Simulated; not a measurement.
# The cost of calculations on CH3AlN

CH3AlN (SMILES C=[N][AlH]) has 6 atoms, and is taken here as neutral and with spin multiplicity 2. A run at the CCSD(T)/def2-TZVPP level (146 basis functions) took 32 s, on 2 threads of an Intel Xeon Platinum 8259CL (Cascade Lake). Every run below took under five minutes.

Neighbour distances: Al–N 1.75 Å, C–N 1.25 Å, Al–H 1.60 Å, C–H 1.10 Å. Single points, computed with an electronic-structure code. Settings: def2-TZVPP (146 functions); unrestricted. Each run used 2 threads of an Intel Xeon Platinum 8259CL (Cascade Lake).

| Method | Energy (hartree) | Correlation energy (hartree) | Wall time | Notes |
| --- | --- | --- | --- | --- |
| PBE-D4 | −336.83077 | – | 2.4 s |  |
| r²SCAN-D4 | −337.00124 | – | 4.1 s |  |
| B3LYP-D4 | −337.11610 | – | 3.0 s |  |
| PBE0-D4 | −336.85482 | – | 3.1 s |  |
| ωB97M-V | −337.01979 | – | 8.0 s |  |
| CCSD(T) | −336.44747 | −0.45861 | 32 s | 7 frozen orbitals |

No ratio to PBE-D4 is drawn for the higher levels, because of different settings or searches for a lower state.

Neighbour distances at the start: Al–N 1.77 Å, C–N 1.26 Å, Al–H 1.61 Å, C–H 1.12 Å. Geometry optimisation, computed with an electronic-structure code. Settings: def2-TZVP; unrestricted. MP2 took 2.0 min on 1 thread of an Arm Neoverse V1. Result: energy −336.39308 hartree, correlation energy −0.40544 hartree.

The CCSD(T)/def2-TZVPP run was launched with `dft run in.yaml --threads 2 --pin off --events-out ev --progress --plain --max-ram 4352MiB`.

Each time is the wall time of a single run on a host shared with other jobs, which makes it rough. The times of the program are those of a development build of December 2026. Unless noted, its times include a search for a lower state from other starts. The results hold for the settings shown, and need not be converged.
